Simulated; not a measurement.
# Timings for ZnBNHSe: HF and r²SCAN

ZnBNHSe has 5 atoms, and is taken here with a charge of +1 and with spin multiplicity 1. A run at the r²SCAN-D4/def2-SVP level (96 basis functions) took 1.4 s, on 2 threads of an Intel Xeon at 2.7 GHz. Every run below took under ten seconds.

Neighbour distances include: N–Se 1.81 Å, B–Se 1.86 Å, Zn–N 2.10 Å, B–N 1.39 Å. Single points, run with an electronic-structure code. Hardware for each run: 2 threads of an Intel Xeon at 2.7 GHz.
- r²SCAN-D4 (def2-SVP, 96 functions; no search from other starts): 1.4 s; energy −4260.15068 hartree
- HF (STO-3G, 47 functions): 1.3 s; energy −4209.33856 hartree

No ratio is drawn from the two times, since the runs differ in settings.

The r²SCAN-D4/def2-SVP run was launched with `dft run input.yaml --threads 2 --pin off --max-ram 4350MiB --events-out events.jsonl --progress --plain --runs-dir runs`.

Each time is the wall time of a single run on a host shared with other jobs, which makes it rough. The program was a development build of December 2026, and later builds may differ in speed. Unless noted, its times include a search for a lower state from other starts. Results belong to these settings; their convergence is not shown here.
